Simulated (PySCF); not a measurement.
# Timings for CH4F3Si: PBE, CCSD(T) and more

CH4F3Si has 9 atoms, and is taken here as neutral and with spin multiplicity 2. A run at the CCSD(T)/def2-SVP level (94 basis functions) needed 90 s in PySCF, on 2 threads of an AMD EPYC 9R45 (Zen 5).

Neighbour distances: Si–F 1.58 Å, Si–H 1.62 Å, C–H 1.08 Å. No bond of normal length joins SiHF3 and CH3, which come within 1.52 Å. The geometry comes from a search for a transition state. Single points, run with PySCF 2.14.0. Settings: unrestricted; density fitting. Each one ran with 2 threads of an AMD EPYC 9R45 (Zen 5).

| Method | Basis | Energy (hartree) | Correlation energy (hartree) | Dipole (D) | Wall time | Notes |
| --- | --- | --- | --- | --- | --- | --- |
| PBE-D4 | def2-TZVPP (222 functions) | −629.32783 | – | 2.04 | 11 s |  |
| SVWN5 | def2-TZVPP (222 functions) | −626.37944 | – | 2.08 | 7.8 s |  |
| r²SCAN-D4 | def2-TZVPP (222 functions) | −629.65004 | – | 2.14 | 23 s |  |
| B3LYP-D4 | def2-TZVPP (222 functions) | −629.85281 | – | 2.24 | 9.9 s |  |
| PBE0-D4 | def2-TZVPP (222 functions) | −629.36029 | – | 2.25 | 2.0 min |  |
| ωB97M-V | def2-TZVPP (222 functions) | −629.69362 | – | 2.25 | 50 s |  |
| B2PLYP | def2-TZVPP (222 functions) | −629.50400 | – | – | 1.7 min | 9 frozen orbitals |
| MP2 | def2-TZVPP (222 functions) | −628.77781 | −1.03781 | – | 32 s | 9 frozen orbitals |
| CCSD(T) | def2-SVP (94 functions) | −628.01876 | −0.83597 | – | 90 s | 9 frozen orbitals |

At the same numerical settings on the same kind of machine, ωB97M-V/def2-TZVPP took about 4.4 times as long as PBE-D4/def2-TZVPP, B2PLYP/def2-TZVPP about 8.8 times and MP2/def2-TZVPP about 2.8 times. No ratio to PBE-D4/def2-TZVPP is drawn for CCSD(T)/def2-SVP, since the runs differ in settings.

The CCSD(T)/def2-SVP run was launched with `python input.py`.

Each time is the wall time of a single run on a host shared with other jobs, which makes it rough. Results belong to these settings; their convergence is not shown here.
